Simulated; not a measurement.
# What HF and r²SCAN cost for CH6S2SeSi

CH6S2SeSi (SMILES C[SiH2]S[Se]S) has 11 atoms, and is taken here as neutral and with spin multiplicity 1. A run at the r²SCAN-D4/def2-SVP level (130 basis functions) took 2.9 s, on 2 threads of an Arm Neoverse V2.

Neighbour distances include: Se–S 2.18 to 2.19 Å, Si–S 2.18 Å, Si–C 1.89 Å, S–H 1.34 Å. Single points, computed with an electronic-structure code. Each one ran with 2 threads of an Arm Neoverse V2.

| Method | Basis | Energy (hartree) | Wall time | Notes |
| --- | --- | --- | --- | --- |
| r²SCAN-D4 | def2-SVP (130 functions) | −3528.42385 | 2.9 s | no search from other starts |
| HF | STO-3G (56 functions) | −3486.46958 | 0.32 s |  |

No cost ratio is given, since the runs differ in settings.

The r²SCAN-D4/def2-SVP run was launched with `dft run input.yaml --threads 2 --pin off --max-ram 4350MiB --events-out events.jsonl --progress --plain --runs-dir runs`.

Times are wall-clock times, each measured once on a host shared with other jobs, which makes it rough. The times of the program are those of a development build of December 2026. Unless noted, its times include a search for a lower state from other starts. The results hold for the settings shown, and need not be converged.
